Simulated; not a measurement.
# CH4AlO at 6 levels of theory: results, times and hardware

CH4AlO (SMILES [CH3][AlH][O-]) has 7 atoms, and is taken here with a charge of −1 and with spin multiplicity 1. A run at the CCSD(T)/def2-TZVPPD level (193 basis functions) finished in 41 s, on 2 threads of an Arm Neoverse V2. Every run below took under a minute.

Neighbour distances: Al–O 1.64 Å, Al–C 2.01 Å, Al–H 1.65 Å, C–H 1.10 Å. Single points, run with an electronic-structure code. Settings: def2-TZVPPD (193 functions). Each one ran with 2 threads of an Arm Neoverse V2.
- PBE-D4: 1.8 s; energy −358.01226 hartree
- r²SCAN-D4: 4.0 s; energy −358.19256 hartree
- B3LYP-D4: 2.9 s; energy −358.32146 hartree
- PBE0-D4: 2.4 s; energy −358.03279 hartree, HOMO–LUMO gap 4.54 eV
- ωB97M-V: 9.0 s; energy −358.21477 hartree
- CCSD(T) (7 frozen orbitals): 41 s; energy −357.63072 hartree, correlation energy −0.57523 hartree

On like hardware and at like settings, r²SCAN-D4 took about 2.2 times as long as PBE-D4, ωB97M-V about 5.0 times and CCSD(T) about 23 times.

The CCSD(T) run was launched with `dft run in.yaml --threads 2 --pin off --events-out ev --progress --plain --max-ram 4352MiB`.

Times are wall-clock times, each measured once on a host shared with other jobs, which makes it rough. The program was a development build of December 2026, and later builds may differ in speed. Unless noted, its times include a search for a lower state from other starts. The results hold for the settings shown, and need not be converged.
